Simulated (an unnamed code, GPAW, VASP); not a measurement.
# AlN: results and run times by method

The system is a crystal of composition AlN. A run at the G₀W₀+BSE@PBE level (2 atoms, 8×8×8 k mesh) took 13 min in VASP, with 4 MPI ranks on an AMD EPYC 9R45 (Zen 5).

Cell: 2 atoms, space group F-43m, edges of 3.089 Å, angles of 60°, 10.42 Å³ per atom. Single points, run with VASP 6.6.1. Settings: no spin polarisation.

| Method | Basis | k mesh | Gap (eV) | Lowest direct exciton (eV) | Pressure (GPa) | Correlation energy (eV/atom) | Wall time | Hardware | Notes |
| --- | --- | --- | --- | --- | --- | --- | --- | --- | --- |
| PBE-D4 | PAW (Al, N), 520 eV | 10×10×10 | 3.32 | – | −0.1 | – | 6.7 s | 1 MPI rank, Intel Xeon Platinum 8375C (Ice Lake) |  |
| r²SCAN-D3(BJ) | PAW (Al, N), 520 eV | 10×10×10 | 3.93 | – | −2.1 | – | 24 s | 1 MPI rank, Intel Xeon Platinum 8375C (Ice Lake) |  |
| HF | PAW (Al, N), 520 eV | 6×6×6 | 12.23 | – | −1.5 | – | 4.5 min | 1 MPI rank, Intel Xeon 6975P-C (Granite Rapids) |  |
| B3LYP | PAW (Al, N), 520 eV | 6×6×6 | 5.26 | – | 3.1 | – | 7.2 min | 1 MPI rank, Intel Xeon Platinum 8259CL (Cascade Lake) |  |
| HSE06 | PAW (Al, N), 520 eV | 8×8×8 | 4.55 | – | −0.5 | – | 22 min | 1 MPI rank, Intel Xeon Platinum 8375C (Ice Lake) |  |
| PBE0 | PAW (Al, N), 520 eV | 6×6×6 | 5.31 | – | −0.6 | – | 5.1 min | 1 MPI rank, Intel Xeon Platinum 8375C (Ice Lake) |  |
| RPA@PBE | PAW (Al_GW, N_GW), 450 eV | 3×3×3 | – | – | – | −7.563 | 18 s | 4 MPI ranks, Intel Xeon Platinum 8488C (Sapphire Rapids) | response to 300 eV, extrapolated; PRECFOCK = Fast; NKRED = 3 |
| G₀W₀@PBE | PAW (Al_GW, N_GW), 650 eV | 6×6×6 | 4.92 | – | – | – | 31 min | 4 MPI ranks, Intel Xeon Platinum 8259CL (Cascade Lake) | 760 bands; screening to 400 eV |
| G₀W₀@r²SCAN | PAW (Al_GW, N_GW), 500 eV | 4×4×4 | 4.99 | – | – | – | 23 s | 4 MPI ranks, Intel Xeon 6975P-C (Granite Rapids) | 136 bands; screening to 200 eV; PRECFOCK = Fast |
| evGW@PBE | PAW (Al_GW, N_GW), 500 eV | 4×4×4 | 5.41 | – | – | – | 70 s | 4 MPI ranks, Intel Xeon Platinum 8375C (Ice Lake) | 136 bands; screening to 200 eV; 4 iterations; PRECFOCK = Fast |
| G₀W₀+BSE@PBE | PAW (Al_GW, N_GW), 420 eV | 8×8×8 | 4.64 | 5.32 | – | – | 13 min | 4 MPI ranks, AMD EPYC 9R45 (Zen 5) | 104 bands; screening to 160 eV; BSE over 4 filled and 8 empty bands; PRECFOCK = Fast in GW |

No ratio to PBE-D4 is drawn for the higher levels, because of different hardware or settings or possibly different loads on the hosts. The gap is 0.61 eV wider with r²SCAN-D3(BJ) than with PBE-D4. The 4.92 eV of G₀W₀@PBE is a quasiparticle gap; its starting point has 3.32 eV. The exciton of G₀W₀+BSE@PBE is to be compared with that run's direct quasiparticle gap of 5.77 eV. The times of r²SCAN-D3(BJ), HF, B3LYP, HSE06 and PBE0 include a first step with PBE, which took 5.7 s, 1.9 s, 3.0 s, 4.2 s and 2.8 s. Of the 13 min for G₀W₀+BSE@PBE, the GW step itself took 5.2 min and the BSE step took 8.0 min.

The starting cell is the same as above. Relaxations of cell and atoms, run with the unnamed code. Settings: no spin polarisation. Hardware for each run: 2 threads of an Intel Xeon at 2.5 GHz (Skylake/Cascade Lake).

| Method | Basis | k mesh | Relaxed volume (Å³/atom) | Gap (eV) |
| --- | --- | --- | --- | --- |
| PBE | PAW, 420 eV | 10×10×10 | 10.67 | 3.31 |
| r²SCAN | PAW, 500 eV | 10×10×10 | 10.43 | 3.94 |
| HF | PAW, 420 eV | 5×5×5 | 10.37 | 12.79 |
| PBE0 | PAW, 420 eV | 5×5×5 | 10.40 | 5.91 |

No ratio to PBE is drawn for r²SCAN or PBE0, since the runs differ in settings.

The cell is the same as at the start above. Single points, run with the unnamed code. Settings: plane waves to 420 eV with PAW; no spin polarisation.

| Method | k mesh | Gap (eV) | Pressure (GPa) | Hardware | Notes |
| --- | --- | --- | --- | --- | --- |
| PBE | 5×5×5 | 3.90 | 4.9 | 2 threads, Intel Xeon at 2.5 GHz (Skylake/Cascade Lake) | also forces and stress |
| PBE0 | 8×8×8 | 5.29 | −0.5 | 1 × NVIDIA H100 + 2 threads, AMD EPYC 7R13 (Zen 3) | also forces, stress and bands on a path |
| G₀W₀@PBE | 6×6×6 | 4.81 | – | 1 × NVIDIA H100 + 2 threads, AMD EPYC 7R13 (Zen 3) | 154 empty bands; screening to 220 eV; contour deformation |

No ratio to PBE is drawn for PBE0 or G₀W₀@PBE, since the runs differ in hardware and settings. The 4.81 eV of G₀W₀@PBE is a quasiparticle gap; its starting point has 3.32 eV.

Cell: 2 atoms, space group F-43m, edges of 3.089 Å, angles of 60°, 10.42 Å³ per atom. Single points, run with GPAW 26.7.0. Settings: no spin polarisation.

| Method | Basis | k mesh | Gap (eV) | Hardware | Notes |
| --- | --- | --- | --- | --- | --- |
| PBE | PAW, 650 eV | 8×8×8 | 3.30 | 1 thread, Arm Neoverse V2 | also stress |
| B3LYP | PAW, 600 eV | 5×5×5 | 5.86 | 1 thread, Arm Neoverse V1 |  |
| G₀W₀@LDA | PAW, 650 eV | 6×6×6 | 4.94 | 1 thread, Arm Neoverse V1 | screening to 250 eV, extrapolated; plasmon pole |

No ratio to PBE is drawn for B3LYP or G₀W₀@LDA, since the runs differ in hardware and settings. The 4.94 eV of G₀W₀@LDA is a quasiparticle gap; its starting point has 3.22 eV.

Each step of the G₀W₀+BSE@PBE run was launched with `mpirun -np 4 vasp_std > vasp.out`.

Each time is the wall time of a single run on a host shared with other jobs, which makes it rough. The unnamed code was a development build of December 2026. Gaps are read on the k mesh, which can miss the band edges. The 3×3×3 mesh is coarse, and a denser one would cost more. Results belong to these settings; their convergence is not shown here.
